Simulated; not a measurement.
# The cost of calculations on CdGa2Te4

The system is a crystal of composition CdGa2Te4. A relaxation of cell and atoms at the r²SCAN+rVV10 level (7 atoms, 6×6×6 k mesh) needed 2.4 min, on 4 threads of an Arm Neoverse V1. Every run below took under five minutes.

Starting cell: 7 atoms, space group I422, edges of 6.438 Å, angles of 105.2°, 105.2° and 118.3°, 28.81 Å³ per atom. Relaxation of cell and atoms, run with an electronic-structure code. Settings: plane waves to 500 eV with PAW; a 6×6×6 k mesh; no spin polarisation. r²SCAN+rVV10 took 2.4 min on 4 threads of an Arm Neoverse V1. Result: relaxed volume 29.83 Å³/atom, no gap.

Starting cell: 7 atoms, space group I422, edges of 6.759 Å, angles of 104°, 104° and 121.1°, 32.90 Å³ per atom. Relaxation of cell and atoms, computed with an electronic-structure code. Further output: fields on a grid. Settings: plane waves to 420 eV with PAW; a 4×4×4 k mesh; no spin polarisation. PBEsol took 34 s on 4 threads of an Arm Neoverse V1. Result: relaxed volume 28.81 Å³/atom, no gap.

The r²SCAN+rVV10 run was launched with `dft run input.yaml --threads 4 --pin off --max-ram 4608MiB --backend cpu --events-out ev --progress --plain --runs-dir out`.

Times are wall-clock times, each measured once on a host shared with other jobs, which makes it rough. The program was a development build of December 2026, and later builds may differ in speed. Results belong to these settings; their convergence is not shown here.
